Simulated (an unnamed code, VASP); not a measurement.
# What r²SCAN cost for TiGa15P16

The system is a supercell of composition TiGa15P16 with a charge of −1 per cell. A relaxation of the atoms at the r²SCAN level (32 atoms, 2×2×2 shifted k mesh) needed 6.1 min in the unnamed code, on 8 threads of an Intel Xeon at 2.5 GHz (Skylake/Cascade Lake).

Starting cell: 32 atoms, edges of 9.442 Å, angles of 109.5°, 20.25 Å³ per atom. Relaxation of the atoms, run with the unnamed code. Further output: populations and fields on a grid. Settings: plane waves to 500 eV with PAW; a 2×2×2 shifted k mesh; spin-polarised. r²SCAN took 6.1 min on 8 threads of an Intel Xeon at 2.5 GHz (Skylake/Cascade Lake). Result: gap 0.66 eV, net moment 2.00 μB.

Another structure of this composition: 32 atoms, edges of 9.338 Å, angles of 109.5°, 19.59 Å³ per atom. Single point with forces, stress and populations, computed with VASP 6.6.1. Settings: plane waves to 400 eV with PAW (Ga_d, P, Ti_sv); a 2×2×2 shifted k mesh; spin-polarised; LDA. Result: largest force 0.187 eV/Å, net moment 0.50 μB.

A busy host probably lengthened the run of LDA.

The r²SCAN run was launched with `dft run input.yaml --threads 8 --pin off --max-ram 20480MiB --backend cpu --events-out ev --progress --plain --runs-dir out`.

Each time is the wall time of a single run on a shared host, where other jobs can slow it. The times of the unnamed code are those of a development build of December 2026. With spin, its times can include a search for a lower state. Gaps lie between the cell's highest filled and lowest empty level on the k mesh. Some runs may not have reached the lowest state. Results belong to these settings; their convergence is not shown here.
